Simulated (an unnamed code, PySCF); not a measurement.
# The cost of calculations on C3H9FSi

C3H9FSi (SMILES CC(C)(F)[SiH3]) has 14 atoms, and is taken here as neutral and with spin multiplicity 1. A run at the CCSD(T)/def2-TZVPP level (292 basis functions) took 4.3 min in the unnamed code, on 4 threads of an Arm Neoverse V2.

Neighbour distances include: Si–C 1.91 Å, C–F 1.41 Å, C–C 1.51 Å, Si–H 1.49 Å. Single points, computed with the unnamed code. Each run used 4 threads of an Arm Neoverse V2.

| Method | Basis | Energy (hartree) | Correlation energy (hartree) | HOMO–LUMO gap (eV) | Dipole (D) | Wall time | Notes |
| --- | --- | --- | --- | --- | --- | --- | --- |
| LDA | def2-TZVPP (292 functions) | −506.21521 | – | 6.33 | – | 1.4 s |  |
| revPBE-D4 | def2-TZVPP (292 functions) | −509.05787 | – | 6.53 | – | 2.1 s |  |
| B97M-V | def2-TZVPP (292 functions) | −509.05492 | – | 7.01 | – | 11 s |  |
| r²SCAN-D4 | def2-TZVPP (292 functions) | −509.01975 | – | 7.19 | 1.72 | 5.5 s | also forces |
| CAM-B3LYP-D4 | def2-TZVPP (292 functions) | −509.08455 | – | 10.97 | – | 3.6 s |  |
| HSE06-D4 | def2-TZVPP (292 functions) | −508.78250 | – | 7.89 | – | 3.4 s |  |
| PBE0-D4 | def2-TZVPP (292 functions) | −508.80173 | – | 8.66 | – | 3.1 s |  |
| PBE-QIDH | def2-TZVPP (292 functions) | −508.68205 | – | – | – | 6.5 s | 9 frozen orbitals |
| MP2 | def2-QZVPP (568 functions) | −508.29752 | −0.97181 | – | – | 29 s | 9 frozen orbitals |
| RPA@PBE | def2-TZVPP (292 functions) | −508.77127 | −1.52569 | – | – | 6.5 s | 9 frozen orbitals |
| CCSD(T) | def2-TZVPP (292 functions) | −508.30100 | −0.99425 | – | – | 4.3 min | 9 frozen orbitals |

At the same numerical settings on the same kind of machine, PBE-QIDH/def2-TZVPP took about 4.8 times as long as LDA/def2-TZVPP, RPA@PBE/def2-TZVPP about 4.8 times and CCSD(T)/def2-TZVPP about 190 times. No ratio to LDA/def2-TZVPP is drawn for r²SCAN-D4/def2-TZVPP or MP2/def2-QZVPP, since the runs differ in settings.

Another geometry was used too. Neighbour distances include: Si–C 1.92 Å, C–F 1.41 Å, C–C 1.52 Å, Si–H 1.49 to 1.50 Å. NMR calculations, computed with PySCF 2.14.0 (with in-house routines). Settings: pcSseg-1 (137 functions); density fitting. Each run used 1 thread of an Arm Neoverse V1.

| Method | Mean C shielding (ppm) | Mean H shielding (ppm) | HOMO–LUMO gap (eV) |
| --- | --- | --- | --- |
| PBE | 129.8 | 28.87 | 6.59 |
| B3LYP | 130.0 | 29.13 | 8.40 |

The CCSD(T)/def2-TZVPP run was launched with `dft run in.yaml --threads 4 --pin off --events-out ev --progress --plain --max-ram 10444MiB`.

Each time is the wall time of a single run on a host shared with other jobs, which makes it rough. The unnamed code was a development build of December 2026, and later builds may differ in speed. Unless noted, its times include a search for a lower state from other starts. The results hold for the settings shown, and need not be converged.
